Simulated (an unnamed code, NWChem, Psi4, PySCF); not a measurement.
# What PBE and CCSD(T) cost for CH4Se

CH4Se has 6 atoms, and is taken here with a charge of +1 and with spin multiplicity 2. A run at the CCSD(T)/def2-SVPD level (93 basis functions) finished in 66 s in the unnamed code, on 1 thread of an Arm Neoverse V1.

Neighbour distances: C–Se 1.95 Å, Se–H 1.47 Å, C–H 1.09 Å. Single points, run with the unnamed code. Settings: def2-SVPD (93 functions); unrestricted. Each run used 1 thread of an Arm Neoverse V1.

| Method | Energy (hartree) | Correlation energy (hartree) | Wall time | Notes |
| --- | --- | --- | --- | --- |
| BLYP | −2441.41979 | – | 9.0 s |  |
| PBE | −2440.98956 | – | 8.1 s |  |
| r²SCAN | −2441.37656 | – | 19 s |  |
| HF | −2439.41792 | – | 3.6 s |  |
| B3LYP | −2441.44716 | – | 12 s |  |
| HSE06 | −2441.07563 | – | 12 s |  |
| ωB97M-V | −2441.23919 | – | 86 s |  |
| PBE-QIDH | −2440.72929 | – | 14 s | 10 frozen orbitals |
| MP2 | −2439.78801 | −0.37008 | 3.9 s | 10 frozen orbitals |
| RPA@PBE | −2439.99663 | −0.60653 | 18 s | 10 frozen orbitals |
| CCSD(T) | −2439.82654 | −0.40862 | 66 s | 10 frozen orbitals |

No ratio to PBE is drawn for the higher levels, because of different settings or searches for a lower state. MP2 gives 91 % of the correlation energy of CCSD(T).

The geometry is the same as above. Single points, run with Psi4 1.11. Settings: def2-SVPD (93 functions); unrestricted.

| Method | Energy (hartree) | Correlation energy (hartree) | Hardware | Notes |
| --- | --- | --- | --- | --- |
| PBE | −2440.98956 | – | 1 thread, Intel Xeon Platinum 8259CL (Cascade Lake) | also forces |
| r²SCAN | −2441.37626 | – | 1 thread, Intel Xeon 6975P-C (Granite Rapids) |  |
| HF | −2439.41792 | – | 1 thread, Intel Xeon Platinum 8259CL (Cascade Lake) | also forces |
| ωB97M-V | −2441.23919 | – | 1 thread, Intel Xeon Platinum 8259CL (Cascade Lake) |  |
| B2PLYP | −2440.97038 | – | 1 thread, Intel Xeon Platinum 8259CL (Cascade Lake) | 10 frozen orbitals; density fitting for correlation |
| MP2 | −2439.78801 | −0.37008 | 1 thread, Intel Xeon Platinum 8259CL (Cascade Lake) | 10 frozen orbitals |
| MP3 | −2439.80725 | −0.38933 | 1 thread, Intel Xeon Platinum 8259CL (Cascade Lake) | 10 frozen orbitals |
| CCSD | −2439.81550 | −0.39758 | 1 thread, Intel Xeon Platinum 8259CL (Cascade Lake) | 10 frozen orbitals |

MP2 gives 93 % of the correlation energy of CCSD.

The geometry is the same as above. Single points, computed with PySCF 2.14.0. Settings: def2-SVPD (93 functions); unrestricted. Each one ran with 1 thread of an Arm Neoverse V2.

| Method | Energy (hartree) | Correlation energy (hartree) | Notes |
| --- | --- | --- | --- |
| PBE | −2440.98956 | – |  |
| r²SCAN | −2441.37656 | – |  |
| B3LYP | −2441.44716 | – |  |
| B2PLYP | −2440.97038 | – | 10 frozen orbitals |
| CCSD(T) | −2439.82654 | −0.40862 | 10 frozen orbitals |

The geometry is the same as above. Single points, computed with NWChem 7.3.0. Settings: def2-SVPD (93 functions); unrestricted.

| Method | Energy (hartree) | Correlation energy (hartree) | Hardware | Notes |
| --- | --- | --- | --- | --- |
| PBE | −2440.98956 | – | 1 thread, Intel Xeon Platinum 8581C (Emerald Rapids) |  |
| r²SCAN | −2441.37656 | – | 1 thread, Intel Xeon Platinum 8581C (Emerald Rapids) |  |
| HF | −2439.41792 | – | 1 thread, AMD EPYC 9R45 (Zen 5) |  |
| PBE0 | −2441.07501 | – | 1 thread, Intel Xeon Platinum 8581C (Emerald Rapids) |  |
| B2PLYP | −2440.97038 | – | 1 thread, Intel Xeon Platinum 8488C (Sapphire Rapids) | 10 frozen orbitals |
| MP2 | −2439.78801 | −0.37008 | 1 thread, AMD EPYC 9R45 (Zen 5) | 10 frozen orbitals |

The CCSD(T) (unnamed code) run was launched with `dft run input.yaml --threads 1 --pin off --max-ram 3480MiB --events-out events.jsonl --progress --plain --runs-dir runs`.

Times are wall-clock times, each measured once on a shared host, where other jobs can slow it. The times of the unnamed code are those of a development build of December 2026. Unless noted, its times include a search for a lower state from other starts. Results belong to these settings; their convergence is not shown here.
